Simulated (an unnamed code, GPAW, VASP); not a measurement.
# SiC at 14 levels of theory: results, times and hardware

The system is a crystal of composition SiC. A run at the G₀W₀+BSE@PBE level (2 atoms, 8×8×8 k mesh) finished in 11 min in VASP, with 4 MPI ranks on an Intel Xeon 6975P-C (Granite Rapids).

Cell: 2 atoms, space group F-43m, edges of 3.081 Å, angles of 60°, 10.34 Å³ per atom. Single points, computed with VASP 6.6.1. Settings: no spin polarisation.

| Method | Basis | k mesh | Gap (eV) | Lowest direct exciton (eV) | Pressure (GPa) | Correlation energy (eV/atom) | Wall time | Hardware | Notes |
| --- | --- | --- | --- | --- | --- | --- | --- | --- | --- |
| PBE | PAW (C, Si), 520 eV | 9×9×9 | 1.50 | – | – | – | 11 s | 2 MPI ranks, Intel Xeon Platinum 8488C (Sapphire Rapids) | also bands on a path |
| LAK | PAW (C, Si), 520 eV | 9×9×9 | 2.33 | – | – | – | 28 s | 2 MPI ranks, Intel Xeon Platinum 8488C (Sapphire Rapids) | also bands on a path |
| TB-mBJ | PAW (C, Si), 520 eV | 9×9×9 | 2.49 | – | – | – | 18 s | 2 MPI ranks, Intel Xeon Platinum 8488C (Sapphire Rapids) | also bands on a path |
| HF | PAW (C, Si), 520 eV | 5×5×5 | – | – | 0.2 | – | 10 min | 1 MPI rank, Intel Xeon Platinum 8488C (Sapphire Rapids) | also bands on a path |
| HSE06 | PAW (C, Si), 520 eV | 8×8×8 | 2.25 | – | −1.8 | – | 5.6 min | 4 MPI ranks, AMD EPYC 9R45 (Zen 5) | PRECFOCK = Fast; also bands on a path |
| PBE0 | PAW (C, Si), 520 eV | 8×8×8 | 2.96 | – | −2.0 | – | 4.7 min | 4 MPI ranks, AMD EPYC 9R45 (Zen 5) | PRECFOCK = Fast; also bands on a path |
| RPA@PBE | PAW (C_GW, Si_GW), 450 eV | 3×3×3 | – | – | – | −6.602 | 27 s | 4 MPI ranks, AMD EPYC 9R45 (Zen 5) | response to 300 eV, extrapolated; PRECFOCK = Fast |
| G₀W₀@PBE | PAW (C_GW, Si_GW), 450 eV | 3×3×3 | 3.43 | – | – | – | 19 s | 4 MPI ranks, Intel Xeon Platinum 8259CL (Cascade Lake) | 448 bands; screening to 300 eV; PRECFOCK = Fast |
| G₀W₀@PBE0 | PAW (C_GW, Si_GW), 500 eV | 4×4×4 | 2.81 | – | – | – | 82 s | 4 MPI ranks, Intel Xeon Platinum 8488C (Sapphire Rapids) | 136 bands; screening to 200 eV; PRECFOCK = Fast |
| QSGW₀@PBE | PAW (C_GW, Si_GW), 500 eV | 4×4×4 | 2.36 | – | – | – | 2.2 min | 4 MPI ranks, Intel Xeon Platinum 8488C (Sapphire Rapids) | 136 bands; screening to 200 eV; 4 iterations; PRECFOCK = Fast |
| G₀W₀+BSE@PBE | PAW (C_GW, Si_GW), 420 eV | 8×8×8 | 2.17 | 5.29 | – | – | 11 min | 4 MPI ranks, Intel Xeon 6975P-C (Granite Rapids) | 104 bands; screening to 160 eV; BSE over 4 filled and 8 empty bands; PRECFOCK = Fast in GW |

No ratio to PBE is drawn for the higher levels, because of different hardware or settings or possibly different loads on the hosts. The gap is 0.83 eV wider with LAK than with PBE. The 3.43 eV of G₀W₀@PBE is a quasiparticle gap; its starting point has 2.49 eV. The exciton of G₀W₀+BSE@PBE is to be compared with that run's direct quasiparticle gap of 5.59 eV. The times of LAK, TB-mBJ, HF, HSE06 and PBE0 include a first step with PBE, which took 3.2 s, 3.5 s, 3.8 s, 1.4 s and 1.5 s. Of the 11 min for G₀W₀+BSE@PBE, the GW step itself took 3.0 min and the BSE step took 8.0 min.

The starting cell is the same as above. Relaxations of cell and atoms, computed with the unnamed code. Settings: no spin polarisation.

| Method | Basis | k mesh | Relaxed volume (Å³/atom) | Gap (eV) | Hardware |
| --- | --- | --- | --- | --- | --- |
| PBE | all-electron LAPW | 10×10×10 | 10.50 | 1.37 | 1 thread, Arm Neoverse V1 |
| r²SCAN | PAW, 500 eV | 10×10×10 | 10.33 | 1.71 | 2 threads, Arm Neoverse V1 |
| HF | PAW, 420 eV | 5×5×5 | 10.41 | 9.29 | 2 threads, Intel Xeon at 2.7 GHz |
| HSE06 | PAW, 420 eV | 5×5×5 | 10.29 | 2.73 | 2 threads, Intel Xeon at 2.7 GHz |

No ratio to PBE is drawn for r²SCAN or HSE06, since the runs differ in hardware and settings.

Another cell: 2 atoms, space group F-43m, edges of 3.080 Å, angles of 60°, 10.33 Å³ per atom. Single points, run with the unnamed code. Settings: no spin polarisation.

| Method | Basis | k mesh | Gap (eV) | Hardware | Notes |
| --- | --- | --- | --- | --- | --- |
| PBE | PAW, 420 eV | 9×9×9 | 1.50 | 1 × NVIDIA H100 + 2 threads, AMD EPYC 7R13 (Zen 3) | also forces, bands on a path and populations |
| r²SCAN | PAW, 500 eV | 9×9×9 | 1.87 | 1 × NVIDIA GB300 + 8 threads, Arm Neoverse V2 | also forces, bands on a path and populations |
| PBE0 | PAW, 420 eV | 9×9×9 | 3.10 | 1 × NVIDIA H100 + 2 threads, AMD EPYC 7R13 (Zen 3) | also forces, bands on a path and populations |
| G₀W₀@PBE | PAW, 420 eV | 6×6×6 | 2.29 | 1 × NVIDIA H100 + 2 threads, AMD EPYC 7R13 (Zen 3) | 219 empty bands; screening to 260 eV; contour deformation |

No ratio to PBE is drawn for r²SCAN, PBE0 or G₀W₀@PBE, because of different hardware or settings or a GPU on a shared host. The gap is 1.60 eV wider with PBE0 than with PBE. The 2.29 eV of G₀W₀@PBE is a quasiparticle gap; its starting point has 1.35 eV.

Another cell: 2 atoms, space group F-43m, edges of 3.082 Å, angles of 60°, 10.35 Å³ per atom. Single points, run with GPAW 26.7.0. Settings: no spin polarisation.

| Method | Basis | k mesh | Gap (eV) | Hardware | Notes |
| --- | --- | --- | --- | --- | --- |
| PBE | PAW, 650 eV | 8×8×8 | 1.35 | 1 thread, Intel Xeon Platinum 8488C (Sapphire Rapids) | also stress |
| r²SCAN | PAW, 600 eV | 8×8×8 | 1.74 | 1 thread, Arm Neoverse V2 | also stress |
| B3LYP | PAW, 600 eV | 5×5×5 | 3.47 | 1 thread, Intel Xeon 6975P-C (Granite Rapids) |  |
| G₀W₀@LDA | PAW, 650 eV | 6×6×6 | 2.28 | 1 thread, AMD EPYC 9R45 (Zen 5) | screening to 250 eV, extrapolated; plasmon pole |

No ratio to PBE is drawn for r²SCAN, B3LYP or G₀W₀@LDA, since the runs differ in hardware and settings. The 2.28 eV of G₀W₀@LDA is a quasiparticle gap; its starting point has 1.31 eV.

Each step of the G₀W₀+BSE@PBE run was launched with `mpirun -np 4 vasp_std > vasp.out`.

Each time is the wall time of a single run on a shared host, where other jobs can slow it. The unnamed code was a development build of December 2026. Gaps are read on the k mesh, which can miss the band edges. The 3×3×3 mesh is coarse, and a denser one would cost more. Results belong to these settings; their convergence is not shown here.
